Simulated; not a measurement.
# Na2I at 3 levels of theory: results, times and hardware

Na2I has 3 atoms, and is taken here as neutral and with spin multiplicity 2. A run at the PBE0-D4/def2-TZVP level (114 basis functions) finished in 3.7 s, on 4 threads of an Arm Neoverse V1. Every run below took under ten seconds.

Neighbour distances: Na–I 2.84 Å. Single points, computed with an electronic-structure code. Settings: def2-TZVP (114 functions); unrestricted; core potential. Hardware for each run: 4 threads of an Arm Neoverse V1.

| Method | Energy (hartree) | Wall time | Notes |
| --- | --- | --- | --- |
| PBE-D4 | −622.12681 | 1.8 s | no search from other starts; started from an earlier run |
| r²SCAN-D4 | −622.42566 | 4.5 s | no search from other starts; started from an earlier run |
| PBE0-D4 | −622.18017 | 3.7 s |  |

No ratio to PBE-D4 is drawn for r²SCAN-D4 or PBE0-D4, because of different settings or a start from an earlier run.

The PBE0-D4 run was launched with `dft run in.yaml --threads 4 --pin off --events-out ev --progress --plain --max-ram 3916MiB`.

Times are wall-clock times, each measured once on a shared host, where other jobs can slow it. The times of the program are those of a development build of December 2026. Unless noted, its times include a search for a lower state from other starts. Results belong to these settings; their convergence is not shown here.
